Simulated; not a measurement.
# What HF and r²SCAN cost for Ga2SiH3F

Ga2SiH3F has 7 atoms, and is taken here as neutral and with spin multiplicity 1. A run at the r²SCAN-D4/def2-SVP level (111 basis functions) took 3.6 s, on 2 threads of an AMD EPYC 7R43 (Zen 3). Every run below took under ten seconds.

Neighbour distances: Ga–Si 2.71 Å, Ga–F 1.83 Å, Si–H 1.49 to 1.51 Å. No bond of normal length joins GaF, GaSiH2 and H, which come within 2.14 Å. Single points, run with an electronic-structure code. Each run used 2 threads of an AMD EPYC 7R43 (Zen 3).
- r²SCAN-D4 (def2-SVP, 111 functions; no search from other starts): 3.6 s; energy −4240.06435 hartree, HOMO–LUMO gap 2.98 eV
- HF (STO-3G, 53 functions): 5.7 s; energy −4186.87471 hartree

No ratio is drawn from the two times, since the runs differ in settings.

The r²SCAN-D4/def2-SVP run was launched with `dft run input.yaml --threads 2 --pin off --max-ram 4350MiB --events-out events.jsonl --progress --plain --runs-dir runs`.

Times are wall-clock times, each measured once on a shared host, where other jobs can slow it. The program was a development build of December 2026, and later builds may differ in speed. Unless noted, its times include a search for a lower state from other starts. Results belong to these settings; their convergence is not shown here.
